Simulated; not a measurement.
# What PBE and CCSD(T) cost for CH2AlNO

CH2AlNO has 6 atoms, and is taken here with a charge of +1 and with spin multiplicity 2. A run at the CCSD(T)/def2-QZVPP level (301 basis functions) needed 23 s, on one NVIDIA H100 GPU and 2 threads of an AMD EPYC 7R13 (Zen 3). Every run below took under a minute.

Neighbour distances: Al–N 1.77 Å, C–O 1.17 Å, C–N 1.20 Å, Al–H 1.58 Å. Single points, run with an electronic-structure code. Settings: unrestricted.

| Method | Basis | Energy (hartree) | Correlation energy (hartree) | Wall time | Hardware | Notes |
| --- | --- | --- | --- | --- | --- | --- |
| PBE-D4 | def2-TZVPP (163 functions) | −411.14164 | – | 5.5 s | 2 threads, AMD EPYC 7R13 (Zen 3) |  |
| r²SCAN-D4 | def2-TZVPP (163 functions) | −411.34512 | – | 8.5 s | 2 threads, AMD EPYC 7R13 (Zen 3) |  |
| B3LYP-D4 | def2-TZVPP (163 functions) | −411.48267 | – | 4.0 s | 2 threads, AMD EPYC 7R13 (Zen 3) |  |
| PBE0-D4 | def2-TZVPP (163 functions) | −411.14529 | – | 3.9 s | 2 threads, AMD EPYC 7R13 (Zen 3) |  |
| ωB97M-V | def2-TZVPP (163 functions) | −411.37245 | – | 22 s | 2 threads, AMD EPYC 7R13 (Zen 3) |  |
| B2PLYP | def2-TZVPP (163 functions) | −411.20859 | – | 14 s | 2 threads, AMD EPYC 7R13 (Zen 3) | 8 frozen orbitals |
| CCSD(T) | def2-TZVPP (163 functions) | −410.67785 | −0.64211 | 5.5 s | 1 × NVIDIA H100 + 2 threads, AMD EPYC 7R13 (Zen 3) | 8 frozen orbitals |
| CCSD(T) | def2-QZVPP (301 functions) | −410.73222 | −0.68194 | 23 s | 1 × NVIDIA H100 + 2 threads, AMD EPYC 7R13 (Zen 3) | 8 frozen orbitals |

No ratio to PBE-D4/def2-TZVPP is drawn for the higher levels, because of different hardware or settings or searches for a lower state. ⟨S²⟩ of the unrestricted determinant reaches 0.91, against 0.75 for a pure spin state. The T1 diagnostic reaches 0.053, so coupled cluster is less dependable here than usual.

The CCSD(T)/def2-QZVPP run was launched with `dft run in.yaml --threads 2 --pin off --events-out ev --progress --plain --max-ram 22528MiB --backend cuda --devices 0, --max-vram 18GiB`.

Times are wall-clock times, each measured once on a shared host, where other jobs can slow it. Other jobs may have used the GPU too. The program was a development build of December 2026, and later builds may differ in speed. Unless noted, its times include a search for a lower state from other starts. The results hold for the settings shown, and need not be converged.
